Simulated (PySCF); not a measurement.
# What OPBE and PBE0 cost for C5H4F2SSe

C5H4F2SSe (SMILES FC(F)c1csc([SeH])c1) has 13 atoms, and is taken here as neutral and with spin multiplicity 1. An NMR calculation at the PBE0/pcSseg-1 level (204 basis functions) took 34 s in PySCF, on 1 thread of an Arm Neoverse V2. Every run below took under a minute.

Neighbour distances include: C–Se 1.89 Å, C–S 1.71 to 1.73 Å, C–F 1.36 Å, C–C 1.36 to 1.50 Å. NMR calculations, run with PySCF 2.14.0 (with in-house routines). Settings: density fitting. Hardware for each run: 1 thread of an Arm Neoverse V2.
- OPBE (cc-pVDZ, 163 functions): 34 s; mean C shielding 74.7 ppm, mean H shielding 25.61 ppm, HOMO–LUMO gap 3.64 eV
- PBE0 (pcSseg-1, 204 functions; continuum solvent, acetonitrile): 34 s; mean C shielding 52.6 ppm, mean H shielding 24.93 ppm, HOMO–LUMO gap 5.36 eV

No ratio is drawn from the two times, since the runs differ in settings.

Times are wall-clock times, each measured once on a shared host, where other jobs can slow it. Results belong to these settings; their convergence is not shown here.
